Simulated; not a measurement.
# Timings for WB2: PBE and r²SCAN

The system is a crystal of composition WB2. A relaxation of cell and atoms at the r²SCAN level (3 atoms, 18×18×18 k mesh) finished in 60 s, on 1 thread of an Intel Xeon 6975P-C (Granite Rapids). Every run below took under five minutes.

Starting cell: 3 atoms, space group R-3m, edges of 4.205 Å, angles of 40.8°, 9.54 Å³ per atom. Relaxation of cell and atoms, computed with an electronic-structure code. Settings: plane waves to 500 eV with PAW; an 18×18×18 k mesh; no spin polarisation. r²SCAN took 60 s on 1 thread of an Intel Xeon 6975P-C (Granite Rapids). Result: relaxed volume 9.54 Å³/atom, no gap.

Starting cell: 6 atoms, space group R-3m, edges of 7.314 Å, angles of 24°, 9.47 Å³ per atom. Relaxation of cell and atoms, computed with an electronic-structure code. Settings: plane waves to 420 eV with PAW; a 6×6×6 k mesh; no spin polarisation. PBE took 27 s on 1 thread of an Intel Xeon Platinum 8259CL (Cascade Lake). Result: relaxed volume 9.23 Å³/atom, no gap.

The r²SCAN run was launched with `dft run input.yaml --threads 1 --pin off --max-ram 2560MiB --backend cpu --events-out ev --progress --plain --runs-dir out`.

Each time is the wall time of a single run on a host shared with other jobs, which makes it rough. The program was a development build of December 2026, and later builds may differ in speed. Results belong to these settings; their convergence is not shown here.
